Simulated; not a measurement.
# K3Na: results and run times by method

K3Na has 4 atoms, and is taken here with a charge of +1 and with spin multiplicity 4, which need not be its ground state. A run at the CCSD(T)/def2-TZVPP level (131 basis functions) finished in 89 s, on 2 threads of an Arm Neoverse V2, building on an earlier run. Every run below took under five minutes.

Neighbour distances: K–K 4.77 Å, K–Na 4.48 to 4.49 Å. Single points, computed with an electronic-structure code. Settings: unrestricted; no search from other starts. Hardware for each run: 2 threads of an Arm Neoverse V2.

| Method | Basis | Energy (hartree) | Correlation energy (hartree) | Wall time | Notes |
| --- | --- | --- | --- | --- | --- |
| LDA | def2-TZVP (131 functions) | −1955.83764 | – | 2.5 s | started from an earlier run |
| PBE | def2-TZVP (131 functions) | −1961.12586 | – | 6.0 s | started from an earlier run |
| r²SCAN | def2-TZVP (131 functions) | −1961.75583 | – | 12 s | started from an earlier run |
| HF | 6-31G (94 functions) | −1959.09180 | – | 1.8 s |  |
| CAM-B3LYP | def2-TZVP (131 functions) | −1961.94204 | – | 9.5 s | started from an earlier run |
| PBE0 | def2-TZVP (131 functions) | −1961.28564 | – | 9.0 s | started from an earlier run |
| ωB97M-V | def2-TZVP (131 functions) | −1961.78046 | – | 30 s | started from an earlier run |
| MP2 | def2-TZVP (131 functions) | −1959.84405 | −0.63874 | 3.3 s | 16 frozen orbitals; started from an earlier run |
| RPA@PBE | def2-TZVP (131 functions) | −1960.19517 | −1.00691 | 7.0 s | 16 frozen orbitals; started from an earlier run |
| CCSD(T) | def2-TZVPP (131 functions) | −1959.89605 | −0.69074 | 89 s | 16 frozen orbitals; started from an earlier run |

No ratio to PBE/def2-TZVP is drawn for the higher levels, because of different settings or a start from an earlier run.

The CCSD(T)/def2-TZVPP run was launched with `dft run in.yaml --threads 2 --pin off --events-out ev --progress --plain --max-ram 4352MiB`.

Each time is the wall time of a single run on a shared host, where other jobs can slow it. The times of the program are those of a development build of December 2026. The results hold for the settings shown, and need not be converged.
